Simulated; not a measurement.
# What PBE and CCSD(T) cost for AlSiH3S

AlSiH3S has 6 atoms, and is taken here with a charge of +1 and with spin multiplicity 2. A run at the CCSD(T)/def2-TZVPP level (168 basis functions) finished in 65 s, on 2 threads of an Arm Neoverse V1.

Neighbour distances include: Si–S 2.20 Å, Al–S 2.17 Å, Al–Si 2.32 Å, Si–H 1.49 Å. Single points, computed with an electronic-structure code. Settings: unrestricted. Each run used 2 threads of an Arm Neoverse V1.

| Method | Basis | Energy (hartree) | Correlation energy (hartree) | Wall time | Notes |
| --- | --- | --- | --- | --- | --- |
| PBE-D4 | def2-TZVPP (168 functions) | −931.20441 | – | 6.0 s |  |
| r²SCAN-D4 | def2-TZVPP (168 functions) | −931.57913 | – | 13 s |  |
| B3LYP-D4 | def2-TZVPP (168 functions) | −931.72352 | – | 7.0 s |  |
| PBE0-D4 | def2-TZVPP (168 functions) | −931.28524 | – | 7.0 s |  |
| ωB97M-V | def2-TZVPP (168 functions) | −931.58696 | – | 26 s |  |
| B2PLYP | def2-TZVPP (168 functions) | −931.28897 | – | 8.5 s | 15 frozen orbitals |
| MP2 | def2-QZVPP (300 functions) | −930.28730 | −0.36316 | 48 s | 15 frozen orbitals |
| CCSD(T) | def2-TZVPP (168 functions) | −930.29353 | −0.39624 | 65 s | 15 frozen orbitals |

No ratio to PBE-D4/def2-TZVPP is drawn for the higher levels, because of different settings or searches for a lower state.

The CCSD(T)/def2-TZVPP run was launched with `dft run in.yaml --threads 2 --pin off --events-out ev --progress --plain --max-ram 4352MiB`.

Times are wall-clock times, each measured once on a host shared with other jobs, which makes it rough. The program was a development build of December 2026, and later builds may differ in speed. Unless noted, its times include a search for a lower state from other starts. Results belong to these settings; their convergence is not shown here.
